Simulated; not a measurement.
# C2H2BrF at 2 levels of theory: results, times and hardware

C2H2BrF (SMILES Br.C#CF) has 6 atoms, and is taken here as neutral and with spin multiplicity 1. A run at the r²SCAN-D4/def2-SVP level (84 basis functions) took 0.62 s, on 2 threads of an Intel Xeon 6975P-C (Granite Rapids). Every run below took under ten seconds.

Neighbour distances: C–F 1.28 Å, C–C 1.20 Å, Br–H 1.41 Å, C–H 1.05 Å. No bond of normal length joins C2HF and HBr, which come within 2.19 Å. Single points, computed with an electronic-structure code. Each run used 2 threads of an Intel Xeon 6975P-C (Granite Rapids).

| Method | Basis | Energy (hartree) | Wall time | Notes |
| --- | --- | --- | --- | --- |
| r²SCAN-D4 | def2-SVP (84 functions) | −2750.75233 | 0.62 s | no search from other starts |
| HF | STO-3G (35 functions) | −2718.52956 | 0.10 s |  |

No cost ratio is given, since the runs differ in settings.

The r²SCAN-D4/def2-SVP run was launched with `dft run input.yaml --threads 2 --pin off --max-ram 4350MiB --events-out events.jsonl --progress --plain --runs-dir runs`.

Each time is the wall time of a single run on a shared host, where other jobs can slow it. The times of the program are those of a development build of December 2026. Unless noted, its times include a search for a lower state from other starts. The results hold for the settings shown, and need not be converged.
